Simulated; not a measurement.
# How long does r²SCAN take for ScSiH3OF2?

ScSiH3OF2 has 8 atoms, and is taken here as neutral and with spin multiplicity 1. A run at the r²SCAN-D4/def2-SVP level (106 basis functions) finished in 2.3 s, on 2 threads of an Arm Neoverse V1. Every run below took under ten seconds.

Neighbour distances include: Sc–Si 2.70 Å, Sc–F 1.78 to 2.10 Å, Sc–O 1.83 Å, O–F 1.46 Å. Single points, computed with an electronic-structure code. Each run used 2 threads of an Arm Neoverse V1.
- r²SCAN-D4 (def2-SVP, 106 functions; no search from other starts): 2.3 s; energy −1326.32043 hartree, HOMO–LUMO gap 2.00 eV
- HF (STO-3G, 45 functions): 0.30 s; energy −1309.54647 hartree

No ratio is drawn from the two times, since the runs differ in settings.

The r²SCAN-D4/def2-SVP run was launched with `dft run input.yaml --threads 2 --pin off --max-ram 5220MiB --events-out events.jsonl --progress --plain --runs-dir runs`.

Each time is the wall time of a single run on a shared host, where other jobs can slow it. The program was a development build of December 2026, and later builds may differ in speed. Unless noted, its times include a search for a lower state from other starts. The results hold for the settings shown, and need not be converged.
